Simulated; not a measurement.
SnCl at 3 levels of theory: results, times and hardware

The system is a crystal of composition SnCl. A run at the r²SCAN level (4 atoms, 12×12×6 k mesh) needed 3.3 min, on 1 thread of an Intel Xeon Platinum 8259CL (Cascade Lake).

Cell: 4 atoms, space group P4/nmm, edges of 4.320, 4.320 and 8.378 Å, angles of 90°, 39.09 Å³ per atom. Single points with forces, stress, bands on a path, DOS, Bader charges and populations, run with an electronic-structure code. Settings: a 12×12×6 k mesh; no spin polarisation. Hardware for each run: 1 thread of an Intel Xeon Platinum 8259CL (Cascade Lake).

Method  Basis        Gap (eV)  Pressure (GPa)  Largest force (eV/Å)  Wall time  Notes
PBE     PAW, 420 eV  none      0.0             0.004                 2.1 min    also fields on a grid
PBEsol  PAW, 420 eV  none      −1.2            0.285                 2.3 min
r²SCAN  PAW, 500 eV  none      −1.2            0.270                 3.3 min    also fields on a grid

No ratio to PBE is drawn for r²SCAN, since the runs differ in settings.

The r²SCAN run was launched with:
    dft run input.yaml --threads 1 --pin off --max-ram 2560MiB --backend cpu --events-out ev --progress --plain --runs-dir out

Times are wall-clock times, each measured once on a host shared with other jobs, which makes it rough. The times of the program are those of a development build of December 2026. The results hold for the settings shown, and need not be converged.
